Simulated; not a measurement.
# What r²SCAN and CCSD(T) cost for C4H8Na

C4H8Na has 13 atoms, and is taken here with a charge of +1 and with spin multiplicity 1. A run at the CCSD(T)/def2-SVP level (111 basis functions) needed 20 s, on 2 threads of an Intel Xeon at 2.5 GHz (Skylake/Cascade Lake).

Neighbour distances: Na–C 2.54 to 2.95 Å, C–C 1.36 to 1.50 Å, C–H 1.10 Å. Single points, computed with an electronic-structure code. Each run used 2 threads of an Intel Xeon at 2.5 GHz (Skylake/Cascade Lake).
- PBE0 (def2-TZVPD, 255 functions; also forces): 17 s; energy −319.09285 hartree, HOMO–LUMO gap 6.29 eV
- MP2 (def2-TZVPP, 268 functions; 5 frozen orbitals): 15 s; energy −318.71369 hartree, correlation energy −0.84558 hartree
- CCSD(T) (def2-SVP, 111 functions; 5 frozen orbitals): 20 s; energy −318.27770 hartree, correlation energy −0.63692 hartree

No ratio to PBE0/def2-TZVPD is drawn for MP2/def2-TZVPP or CCSD(T)/def2-SVP, since the runs differ in settings.

Another geometry was used too. Neighbour distances: Na–C 2.48 to 2.93 Å, C–C 1.34 to 1.49 Å, C–H 1.08 to 1.09 Å. Single point, computed with an electronic-structure code. Settings: def2-SVP (111 functions); no search from other starts. r²SCAN-D4 took 3.9 s on 2 threads of an Intel Xeon at 2.5 GHz (Skylake/Cascade Lake). Result: energy −319.03149 hartree.

The CCSD(T)/def2-SVP run was launched with `dft run input.yaml --threads 2 --pin off --max-ram 4350MiB --events-out events.jsonl --progress --plain --runs-dir runs`.

Times are wall-clock times, each measured once on a host shared with other jobs, which makes it rough. The program was a development build of December 2026, and later builds may differ in speed. Unless noted, its times include a search for a lower state from other starts. The results hold for the settings shown, and need not be converged.
